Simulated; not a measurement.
# How long does PBE0 take for CH3Cl3Ge?

CH3Cl3Ge has 8 atoms, and is taken here with a charge of +1 and with spin multiplicity 2. A run at the PBE0-D4/def2-TZVP level (208 basis functions) needed 40 s, on 4 threads of an Intel Xeon at 2.7 GHz. Every run below took under a minute.

Neighbour distances: Ge–Cl 2.15 Å, Ge–C 1.93 Å, C–H 1.10 Å. Single points, run with an electronic-structure code. Settings: def2-TZVP (208 functions); unrestricted; no search from other starts. Each one ran with 4 threads of an Intel Xeon at 2.7 GHz.

| Method | Energy (hartree) | Wall time | Notes |
| --- | --- | --- | --- |
| PBE-D4 | −3496.41062 | 7.5 s | started from an earlier run |
| LC-ωPBE | −3496.61494 | 24 s | started from an earlier run |
| PBE0-D4 | −3496.56133 | 40 s |  |

No ratio to PBE-D4 is drawn for LC-ωPBE or PBE0-D4, because of different settings or a start from an earlier run.

The PBE0-D4 run was launched with `dft run in.yaml --threads 4 --pin off --events-out ev --progress --plain --max-ram 4787MiB`.

Times are wall-clock times, each measured once on a shared host, where other jobs can slow it. The program was a development build of December 2026, and later builds may differ in speed. The results hold for the settings shown, and need not be converged.
